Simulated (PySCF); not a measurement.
# The cost of calculations on CH3FO3S

CH3FO3S (SMILES O=S(=O)(O)CF) has 9 atoms, and is taken here as neutral and with spin multiplicity 1. A run at the B3LYP-D3(BJ)/def2-TZVP level (210 basis functions) needed 36 s in PySCF, on 1 thread of an Intel Xeon at 2.5 GHz. Every run below took under a minute.

Neighbour distances include: S–O 1.44 to 1.62 Å, C–S 1.80 Å, C–F 1.34 Å, O–H 0.97 Å. Single points, computed with PySCF 2.14.0 (with in-house routines). Settings: density fitting. Each run used 1 thread of an Intel Xeon at 2.5 GHz.
- BLYP (cc-pVDZ, 103 functions): 21 s; energy −763.46645 hartree, HOMO–LUMO gap 6.88 eV, dipole 3.14 D
- B3LYP-D3(BJ) (def2-TZVP, 210 functions; also fields on a grid): 36 s; energy −763.79020 hartree, HOMO–LUMO gap 9.02 eV, dipole 3.48 D

No ratio is drawn from the two times, since the runs differ in settings.

Each time is the wall time of a single run on a host shared with other jobs, which makes it rough. Results belong to these settings; their convergence is not shown here.
